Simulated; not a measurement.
# How long does r²SCAN take for BSi2H6OF?

BSi2H6OF (SMILES F[SiH2]OB[SiH3]) has 11 atoms, and is taken here as neutral and with spin multiplicity 1. A run at the r²SCAN-D4/def2-SVP level (108 basis functions) needed 1.9 s, on 2 threads of an Intel Xeon Platinum 8259CL (Cascade Lake).

Neighbour distances include: Si–F 1.60 Å, Si–O 1.60 Å, B–Si 1.98 Å, B–O 1.32 Å. Single points, computed with an electronic-structure code. Each run used 2 threads of an Intel Xeon Platinum 8259CL (Cascade Lake).

| Method | Basis | Energy (hartree) | HOMO–LUMO gap (eV) | Wall time | Notes |
| --- | --- | --- | --- | --- | --- |
| r²SCAN-D4 | def2-SVP (108 functions) | −782.12087 | 4.60 | 1.9 s | no search from other starts |
| HF | STO-3G (39 functions) | −771.04105 | – | 0.28 s |  |

No ratio is drawn from the two times, since the runs differ in settings.

The r²SCAN-D4/def2-SVP run was launched with `dft run input.yaml --threads 2 --pin off --max-ram 4350MiB --events-out events.jsonl --progress --plain --runs-dir runs`.

Times are wall-clock times, each measured once on a shared host, where other jobs can slow it. The program was a development build of December 2026, and later builds may differ in speed. Unless noted, its times include a search for a lower state from other starts. Results belong to these settings; their convergence is not shown here.
